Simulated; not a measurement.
# TlH: results and run times by method

TlH (SMILES [TlH]) has 2 atoms, and is taken here as neutral and with spin multiplicity 1. A geometry optimisation at the B2PLYP/def2-TZVPP level (64 basis functions) finished in 18 s, on 1 thread of an Arm Neoverse N1. Every run below took under a minute.

Neighbour distances at the start: Tl–H 1.90 Å. Geometry optimisations, computed with an electronic-structure code. Settings: def2-TZVPP (64 functions); core potential. Each one ran with 1 thread of an Arm Neoverse N1.
- PBE-D4: 6.4 s; energy −173.12908 hartree, dipole 1.50 D
- r²SCAN-D4: 10 s; energy −173.17211 hartree, dipole 1.39 D
- B3LYP-D4: 8.0 s; energy −173.16608 hartree, dipole 1.51 D
- B2PLYP (4 frozen orbitals): 18 s; energy −172.86772 hartree

No ratio to PBE-D4 is drawn for r²SCAN-D4, B3LYP-D4 or B2PLYP, because of possibly different numbers of steps.

The B2PLYP run was launched with `dft run input.yaml --threads 1 --pin off --max-ram 2560MiB --backend cpu --events-out ev --progress --plain --runs-dir out`.

Each time is the wall time of a single run on a host shared with other jobs, which makes it rough. The times of the program are those of a development build of December 2026. Unless noted, its times include a search for a lower state from other starts. The results hold for the settings shown, and need not be converged.
